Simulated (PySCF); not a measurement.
# Timings for C5H10GaN: ωB97X-D and PBE0

C5H10GaN (SMILES C=C[CH2][GaH2-][N+]#CC) has 17 atoms, and is taken here as neutral and with spin multiplicity 1. An NMR calculation at the PBE0/pcSseg-1 level (193 basis functions) took 24 s in PySCF, on 1 thread of an Arm Neoverse V2. Every run below took under a minute.

Neighbour distances include: Ga–N 2.11 Å, Ga–C 2.02 Å, C–N 1.15 Å, C–C 1.34 to 1.48 Å. NMR calculations, computed with PySCF 2.14.0 (with in-house routines). Settings: pcSseg-1 (193 functions); density fitting. Each one ran with 1 thread of an Arm Neoverse V2.

| Method | Mean C shielding (ppm) | Mean H shielding (ppm) | HOMO–LUMO gap (eV) | Wall time | Notes |
| --- | --- | --- | --- | --- | --- |
| PBE0 | 99.0 | 27.76 | 6.30 | 24 s | continuum solvent, water |
| ωB97X-D | 99.9 | 28.00 | 9.30 | 33 s |  |

No ratio is drawn from the two times, since the runs differ in settings.

Times are wall-clock times, each measured once on a host shared with other jobs, which makes it rough. The results hold for the settings shown, and need not be converged.
